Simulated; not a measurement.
# How long does CCSD(T) take for C2H5BOS?

C2H5BOS (SMILES B1COCS1) has 10 atoms, and is taken here as neutral and with spin multiplicity 1. A run at the CCSD(T)/def2-TZVPP level (236 basis functions) finished in 83 s, on 4 threads of an Arm Neoverse V2.

Neighbour distances include: C–S 1.85 Å, B–S 1.76 Å, C–O 1.38 to 1.42 Å, B–C 1.57 Å. Single points, run with an electronic-structure code. Each one ran with 4 threads of an Arm Neoverse V2.

| Method | Basis | Energy (hartree) | Correlation energy (hartree) | HOMO–LUMO gap (eV) | Dipole (D) | Wall time | Notes |
| --- | --- | --- | --- | --- | --- | --- | --- |
| PBE-D4 | def2-TZVPP (236 functions) | −577.18799 | – | 4.28 | 0.84 | 2.5 s | also forces |
| r²SCAN-D4 | def2-TZVPP (236 functions) | −577.45041 | – | 4.87 | 0.89 | 4.9 s | also forces |
| PBE0-D4 | def2-TZVPP (236 functions) | −577.23510 | – | 6.61 | – | 2.8 s |  |
| ωB97M-V | def2-TZVPP (236 functions) | −577.48205 | – | 10.81 | 0.81 | 8.5 s | also forces |
| ωB97X-V | def2-TZVPP (236 functions) | −577.46484 | – | 11.13 | – | 7.0 s |  |
| B2PLYP | def2-TZVPP (236 functions) | −577.30080 | – | – | – | 5.5 s | 9 frozen orbitals |
| MP2 | def2-QZVPP (448 functions) | −576.73321 | −0.90252 | – | – | 16 s | 9 frozen orbitals |
| CCSD(T) | def2-TZVPP (236 functions) | −576.73187 | −0.92033 | – | – | 83 s | 9 frozen orbitals |

On like hardware and at like settings, r²SCAN-D4/def2-TZVPP took about 2.0 times as long as PBE-D4/def2-TZVPP, and ωB97M-V/def2-TZVPP about 3.5 times. No ratio to PBE-D4/def2-TZVPP is drawn for the other higher levels, since the runs differ in settings.

The CCSD(T)/def2-TZVPP run was launched with `dft run in.yaml --threads 4 --pin off --events-out ev --progress --plain --max-ram 10444MiB`.

Times are wall-clock times, each measured once on a host shared with other jobs, which makes it rough. The program was a development build of December 2026, and later builds may differ in speed. Unless noted, its times include a search for a lower state from other starts. The results hold for the settings shown, and need not be converged.
